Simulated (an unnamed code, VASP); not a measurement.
# GaGeTe at 2 levels of theory: results, times and hardware

The system is a crystal of composition GaGeTe. A relaxation of cell and atoms at the r²SCAN+rVV10 level (6 atoms, 6×6×4 k mesh) finished in 6.9 min in the unnamed code, on 2 threads of an Intel Xeon at 2.5 GHz (Skylake/Cascade Lake).

Starting cell: 6 atoms, space group P4/nmm, edges of 4.133, 4.133 and 7.786 Å, angles of 90°, 22.17 Å³ per atom. Relaxation of cell and atoms, run with the unnamed code. Settings: plane waves to 500 eV with PAW; a 6×6×4 k mesh; no spin polarisation. r²SCAN+rVV10 took 6.9 min on 2 threads of an Intel Xeon at 2.5 GHz (Skylake/Cascade Lake). Result: relaxed volume 23.94 Å³/atom, no gap.

The cell is the same as at the start above. Single point with forces, stress and fields on a grid, computed with VASP 6.6.1. Settings: plane waves to 500 eV with PAW (Ga_d, Ge_d, Te); a 4×4×4 k mesh; no spin polarisation; PBEsol with 1 MPI rank on an AMD EPYC (Zen 5). Result: no gap, pressure 0.0 GPa, largest force 0.008 eV/Å.

The r²SCAN+rVV10 run was launched with `dft run input.yaml --threads 2 --pin off --max-ram 2211MiB --backend cpu --events-out ev --progress --plain --runs-dir out`.

Each time is the wall time of a single run on a shared host, where other jobs can slow it. The unnamed code was a development build of December 2026, and later builds may differ in speed. The results hold for the settings shown, and need not be converged.
